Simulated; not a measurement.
The cost of calculations on C2H5FSSe

C2H5FSSe has 10 atoms, and is taken here with a charge of +1 and with spin multiplicity 2. A run at the BHLYP/aug-cc-pVDZ level (177 basis functions) took 14 s, on 4 threads of an Intel Xeon 6975P-C (Granite Rapids). Every run below took under a minute.

Neighbour distances include: C–Se 1.95 Å, C–S 1.80 Å, C–F 1.36 Å, Se–H 1.47 Å. Single point with forces, run with an electronic-structure code. Settings: aug-cc-pVDZ (177 functions); restricted open-shell. RPBE took 17 s on 4 threads of an Intel Xeon 6975P-C (Granite Rapids). Result: energy −2978.29914 hartree.

Another geometry was used too. Neighbour distances include: C–Se 2.26 Å, C–S 1.87 to 2.11 Å, C–F 1.47 Å, Se–H 1.23 Å. The geometry need not be a minimum. Single point with forces, computed with an electronic-structure code. Settings: aug-cc-pVDZ (177 functions); unrestricted. BHLYP took 14 s on 4 threads of an Intel Xeon 6975P-C (Granite Rapids). Result: energy −2977.99615 hartree.

The BHLYP run was launched with:
    dft run in.yaml --threads 4 --pin off --events-out ev --progress --plain --max-ram 10444MiB

Times are wall-clock times, each measured once on a host shared with other jobs, which makes it rough. The program was a development build of December 2026, and later builds may differ in speed. Unless noted, its times include a search for a lower state from other starts. The results hold for the settings shown, and need not be converged.
